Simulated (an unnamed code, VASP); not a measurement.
Rb3MoAs3 at 2 levels of theory: results, times and hardware

The system is a crystal of composition Rb3MoAs3. A relaxation of cell and atoms at the r²SCAN+rVV10 level (7 atoms, 4×4×4 k mesh) took 57 s in the unnamed code, on 4 threads of an Arm Neoverse V2.

Starting cell: 7 atoms, space group Pm-3m, edges of 6.325 Å, angles of 90°, 36.15 Å³ per atom. Relaxation of cell and atoms, computed with the unnamed code. Further output: fields on a grid. Settings: plane waves to 500 eV with PAW; a 4×4×4 k mesh; no spin polarisation. r²SCAN+rVV10 took 57 s on 4 threads of an Arm Neoverse V2. Result: relaxed volume 39.12 Å³/atom, no gap.

The cell is the same as at the start above. Single point, computed with VASP 6.6.1. Settings: plane waves to 500 eV with PAW (As, Mo_sv, Rb_sv); a 4×4×4 k mesh; no spin polarisation; PBEsol. Result: no gap, pressure 0.1 GPa.

The r²SCAN+rVV10 run was launched with:
    dft run input.yaml --threads 4 --pin off --max-ram 4608MiB --backend cpu --events-out ev --progress --plain --runs-dir out

Times are wall-clock times, each measured once on a shared host, where other jobs can slow it. The unnamed code was a development build of December 2026, and later builds may differ in speed. The results hold for the settings shown, and need not be converged.
